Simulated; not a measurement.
What PBE and CCSD(T) cost for WH2O3Cl2

WH2O3Cl2 (SMILES [O]=[W]([OH])([OH])([Cl])[Cl]) has 8 atoms, and is taken here as neutral and with spin multiplicity 1. A run at the CCSD(T)/def2-TZVPP level (261 basis functions) needed 2.3 min, on 4 threads of an AMD EPYC 9R45 (Zen 5).

Neighbour distances: W–Cl 2.30 to 2.33 Å, W–O 1.68 to 1.90 Å, O–H 0.96 Å. Single points, computed with an electronic-structure code. Settings: core potential. Each one ran with 4 threads of an AMD EPYC 9R45 (Zen 5).

Method     Basis                       Energy (hartree)  Correlation energy (hartree)  HOMO–LUMO gap (eV)  Dipole (D)  Wall time  Notes
BLYP-D4    def2-TZVPP (261 functions)  −1214.74193       –                             2.94                –           1.1 s
revPBE-D4  def2-TZVPP (261 functions)  −1214.61932       –                             3.01                –           1.1 s
B97M-V     def2-TZVPP (261 functions)  −1214.45319       –                             3.48                –           3.7 s
r²SCAN-D4  def2-TZVPP (261 functions)  −1214.64177       –                             3.36                3.09        2.3 s      also forces
BHLYP-D4   def2-TZVPP (261 functions)  −1214.49093       –                             7.22                –           1.8 s
HSE06-D4   def2-TZVPP (261 functions)  −1214.17855       –                             4.29                –           1.9 s
PBE0-D4    def2-TZVPP (261 functions)  −1214.20428       –                             5.07                –           1.7 s
PBE-QIDH   def2-TZVPP (261 functions)  −1213.90301       –                             –                   –           3.0 s      13 frozen orbitals
MP2        def2-QZVPP (452 functions)  −1213.28347       −1.78182                      –                   –           8.0 s      13 frozen orbitals
RPA@PBE    def2-TZVPP (261 functions)  −1213.73775       −2.38251                      –                   –           3.8 s      13 frozen orbitals
CCSD(T)    def2-TZVPP (261 functions)  −1213.13953       −1.67505                      –                   –           2.3 min    13 frozen orbitals

At the same numerical settings on the same kind of machine, PBE-QIDH/def2-TZVPP took about 2.6 times as long as BLYP-D4/def2-TZVPP, RPA@PBE/def2-TZVPP about 3.3 times and CCSD(T)/def2-TZVPP about 120 times. No ratio to BLYP-D4/def2-TZVPP is drawn for r²SCAN-D4/def2-TZVPP or MP2/def2-QZVPP, since the runs differ in settings.

Another geometry was used too. Neighbour distances: W–Cl 2.28 to 2.38 Å, W–O 1.68 to 1.87 Å, O–H 0.96 Å. Single points, run with an electronic-structure code. Settings: core potential.

Method   Basis                       Energy (hartree)  Correlation energy (hartree)  HOMO–LUMO gap (eV)  Dipole (D)  Wall time  Hardware                                            Notes
PBE-D4   def2-TZVPP (261 functions)  −1214.21860       –                             3.34                2.40        7.0 s      2 threads, AMD EPYC 7R13 (Zen 3)                    also forces
MP2      def2-QZVPP (452 functions)  −1213.28647       −1.78254                      –                   –           3.6 s      1 × NVIDIA H100 + 2 threads, AMD EPYC 7R13 (Zen 3)  13 frozen orbitals
CCSD(T)  def2-TZVPP (261 functions)  −1213.14265       −1.67591                      –                   –           8.0 s      1 × NVIDIA H100 + 2 threads, AMD EPYC 7R13 (Zen 3)  13 frozen orbitals

No ratio to PBE-D4/def2-TZVPP is drawn for MP2/def2-QZVPP or CCSD(T)/def2-TZVPP, since the runs differ in hardware and settings.

Neighbour distances at the start: W–Cl 2.33 Å, W–O 1.68 to 1.82 Å, O–H 0.97 Å. Geometry optimisation, computed with an electronic-structure code. Settings: def2-TZVP (219 functions); core potential. PBE0-D4 took 63 s on one NVIDIA H100 GPU and 2 threads of an AMD EPYC 7R13 (Zen 3). Result: energy −1214.19720 hartree, dipole 2.58 D.

The CCSD(T)/def2-TZVPP (CPU) run was launched with:
    dft run in.yaml --threads 4 --pin off --events-out ev --progress --plain --max-ram 11315MiB

Each time is the wall time of a single run on a host shared with other jobs, which makes it rough. Other jobs may have used the GPU too. The times of the program are those of a development build of December 2026. Unless noted, its times include a search for a lower state from other starts. Results belong to these settings; their convergence is not shown here.
